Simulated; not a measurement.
# How long does r²SCAN take for Os3Pd?

The system is a crystal of composition Os3Pd. A run at the r²SCAN level (4 atoms, 10×10×10 k mesh) finished in 17 s, on 1 thread of an Arm Neoverse V1.

Starting cell: 4 atoms, space group Pm-3m, edges of 3.864 Å, angles of 90°, 14.42 Å³ per atom. Relaxation of cell and atoms, computed with an electronic-structure code. Settings: plane waves to 420 eV with PAW; a 10×10×10 k mesh; no spin polarisation. PBE took 25 s on 1 thread of an Arm Neoverse V1. Result: relaxed volume 14.44 Å³/atom, no gap.

Another cell: 4 atoms, space group Pm-3m, edges of 3.864 Å, angles of 90°, 14.43 Å³ per atom. Single point with forces and stress, computed with an electronic-structure code. Settings: plane waves to 500 eV with PAW; a 10×10×10 k mesh; no spin polarisation. r²SCAN took 17 s on 1 thread of an Arm Neoverse V1. Result: no gap, pressure −6.9 GPa.

The r²SCAN run was launched with `dft run input.yaml --threads 1 --pin off --max-ram 2560MiB --backend cpu --events-out ev --progress --plain --runs-dir out`.

Times are wall-clock times, each measured once on a host shared with other jobs, which makes it rough. The times of the program are those of a development build of December 2026. The results hold for the settings shown, and need not be converged.
